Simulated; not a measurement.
# What PBE and RPA@PBE cost for GaSn6

GaSn6 has 7 atoms, and is taken here with a charge of +1 and with spin multiplicity 1. A run at the RPA@PBE/def2-SVP level (188 basis functions) finished in 13 s, on 4 threads of an Arm Neoverse V2, building on an earlier run. Every run below took under a minute.

Neighbour distances: Sn–Sn 2.85 to 3.22 Å, Ga–Sn 3.07 to 3.08 Å. Single points, computed with an electronic-structure code. Settings: no search from other starts; core potential; started from an earlier run. Hardware for each run: 4 threads of an Arm Neoverse V2.
- PBE-D4 (def2-SVP, 188 functions): 3.7 s; energy −3210.17566 hartree, HOMO–LUMO gap 1.49 eV
- r²SCAN-D4 (def2-TZVP, 348 functions): 19 s; energy −3211.17887 hartree, HOMO–LUMO gap 1.64 eV
- PBE0-D4 (def2-SVP, 188 functions): 8.5 s; energy −3210.23029 hartree, HOMO–LUMO gap 2.62 eV
- MP2 (def2-SVP, 188 functions; 33 frozen orbitals): 8.0 s; energy −3203.88058 hartree, correlation energy −0.83370 hartree
- RPA@PBE (def2-SVP, 188 functions; 33 frozen orbitals): 13 s; energy −3204.19389 hartree, correlation energy −1.24539 hartree

No ratio to PBE-D4/def2-SVP is drawn for the higher levels, because of different settings or a start from an earlier run.

The RPA@PBE/def2-SVP run was launched with `dft run in.yaml --threads 4 --pin off --events-out ev --progress --plain --max-ram 4787MiB`.

Each time is the wall time of a single run on a host shared with other jobs, which makes it rough. The program was a development build of December 2026, and later builds may differ in speed. The results hold for the settings shown, and need not be converged.
